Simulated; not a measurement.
# CMgNSi at 3 levels of theory: results, times and hardware

CMgNSi (SMILES [Mg]1[C]2=[Si][N]12) has 4 atoms, and is taken here as neutral and with spin multiplicity 2. A run at the CCSD(T)/def2-SVP level (64 basis functions) needed 15 s, on 1 thread of an Intel Xeon at 2.5 GHz (Skylake/Cascade Lake). Every run below took under a minute.

Neighbour distances include: Si–N 1.80 Å, Si–C 1.88 Å, Mg–N 2.14 Å, Mg–C 2.14 Å. Single points, computed with an electronic-structure code. Settings: unrestricted. Hardware for each run: 1 thread of an Intel Xeon at 2.5 GHz (Skylake/Cascade Lake).

| Method | Basis | Energy (hartree) | Correlation energy (hartree) | Wall time | Notes |
| --- | --- | --- | --- | --- | --- |
| MP2 | def2-TZVPP (136 functions) | −581.43192 | −0.61626 | 26 s | 8 frozen orbitals |
| CCSD(T) | def2-SVP (64 functions) | −580.94549 | −0.41502 | 15 s | 8 frozen orbitals |

No ratio is drawn from the two times, since the runs differ in settings.

Another geometry was used too. Neighbour distances include: Si–N 1.77 Å, Si–C 1.89 Å, Mg–N 2.13 Å, Mg–C 2.14 Å. Single point, computed with an electronic-structure code. Settings: def2-SVP (64 functions); unrestricted; no search from other starts. r²SCAN-D4 took 6.0 s on 1 thread of an Intel Xeon at 2.5 GHz (Skylake/Cascade Lake). Result: energy −581.98455 hartree.

The CCSD(T)/def2-SVP run was launched with `dft run input.yaml --threads 1 --pin off --max-ram 2610MiB --events-out events.jsonl --progress --plain --runs-dir runs`.

Each time is the wall time of a single run on a shared host, where other jobs can slow it. The times of the program are those of a development build of December 2026. Unless noted, its times include a search for a lower state from other starts. The results hold for the settings shown, and need not be converged.
